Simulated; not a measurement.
# B7H6I: results and run times by method

B7H6I has 14 atoms, and is taken here with a charge of −2 and with spin multiplicity 1. A run at the RPA@PBE/def2-SVPD level (223 basis functions) needed 6.5 s, on 4 threads of an Intel Xeon Platinum 8488C (Sapphire Rapids), building on an earlier run. Every run below took under a minute.

Neighbour distances: B–I 2.38 Å, B–B 1.67 to 1.82 Å, B–H 1.22 Å. Single points, run with an electronic-structure code. Settings: no search from other starts; core potential. Hardware for each run: 4 threads of an Intel Xeon Platinum 8488C (Sapphire Rapids).

| Method | Basis | Energy (hartree) | Correlation energy (hartree) | HOMO–LUMO gap (eV) | Wall time | Notes |
| --- | --- | --- | --- | --- | --- | --- |
| PBE-D4 | def2-TZVPD (372 functions) | −475.12739 | – | 1.80 | 4.6 s | started from an earlier run; also forces |
| B97M-V | def2-TZVPD (372 functions) | −475.50621 | – | 2.06 | 12 s | started from an earlier run |
| r²SCAN-D4 | def2-TZVPD (372 functions) | −475.41932 | – | 2.33 | 6.5 s | started from an earlier run |
| HF | def2-TZVPD (372 functions) | −472.95470 | – | 6.06 | 8.0 s | started from an earlier run |
| B3LYP-D3(BJ) | def2-TZVPD (372 functions) | −475.53861 | – | – | 7.0 s |  |
| HSE06-D4 | def2-TZVPD (372 functions) | −475.18332 | – | 2.55 | 8.0 s | started from an earlier run |
| PBE0-D4 | def2-TZVPD (372 functions) | −475.20077 | – | 3.12 | 8.0 s | started from an earlier run |
| MP2 | def2-SVPD (223 functions) | −473.63377 | −0.85485 | – | 3.4 s | 11 frozen orbitals; started from an earlier run |
| RPA@PBE | def2-SVPD (223 functions) | −474.10474 | −1.37448 | – | 6.5 s | 11 frozen orbitals; started from an earlier run |

No ratio to PBE-D4/def2-TZVPD is drawn for the higher levels, since the runs differ in settings. The highest filled level lies above zero in at least one run, where the extra charge is then held only by the finite basis.

Neighbour distances at the start: B–I 2.52 Å, B–B 1.65 to 1.80 Å, B–H 1.23 Å. Geometry optimisations, run with an electronic-structure code. Settings: def2-SVPD (223 functions); no search from other starts; core potential.

| Method | Energy (hartree) | HOMO–LUMO gap (eV) | Wall time | Hardware |
| --- | --- | --- | --- | --- |
| r²SCAN-D4 | −475.23918 | 3.00 | 13 s | 4 threads, Intel Xeon Platinum 8488C (Sapphire Rapids) |
| B3LYP-D4 | −475.36170 | 3.37 | 58 s | 4 threads, Intel Xeon at 2.5 GHz |

No cost ratio is given, since the runs differ in hardware. The highest filled level lies above zero in at least one run, where the extra charge is then held only by the finite basis.

The RPA@PBE/def2-SVPD run was launched with `dft run in.yaml --threads 4 --pin off --events-out ev --progress --plain --max-ram 4787MiB`.

Times are wall-clock times, each measured once on a host shared with other jobs, which makes it rough. The program was a development build of December 2026, and later builds may differ in speed. The results hold for the settings shown, and need not be converged.
